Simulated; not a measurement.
# The cost of calculations on C4H6AlNO

C4H6AlNO has 13 atoms, and is taken here as neutral and with spin multiplicity 1. A run at the r²SCAN-D4/def2-SVP level (132 basis functions) finished in 4.5 s, on 2 threads of an AMD EPYC (Zen 3). Every run below took under ten seconds.

Neighbour distances include: Al–N 1.80 Å, Al–C 1.98 Å, C–O 1.21 Å, C–N 1.20 Å. Single points, run with an electronic-structure code. Each run used 2 threads of an AMD EPYC (Zen 3).

| Method | Basis | Energy (hartree) | HOMO–LUMO gap (eV) | Wall time | Notes |
| --- | --- | --- | --- | --- | --- |
| r²SCAN-D4 | def2-SVP (132 functions) | −527.95433 | 2.86 | 4.5 s | no search from other starts |
| HF | STO-3G (45 functions) | −519.66763 | – | 0.63 s |  |

No ratio is drawn from the two times, since the runs differ in settings.

The r²SCAN-D4/def2-SVP run was launched with `dft run input.yaml --threads 2 --pin off --max-ram 5220MiB --events-out events.jsonl --progress --plain --runs-dir runs`.

Each time is the wall time of a single run on a shared host, where other jobs can slow it. The times of the program are those of a development build of December 2026. Unless noted, its times include a search for a lower state from other starts. Results belong to these settings; their convergence is not shown here.
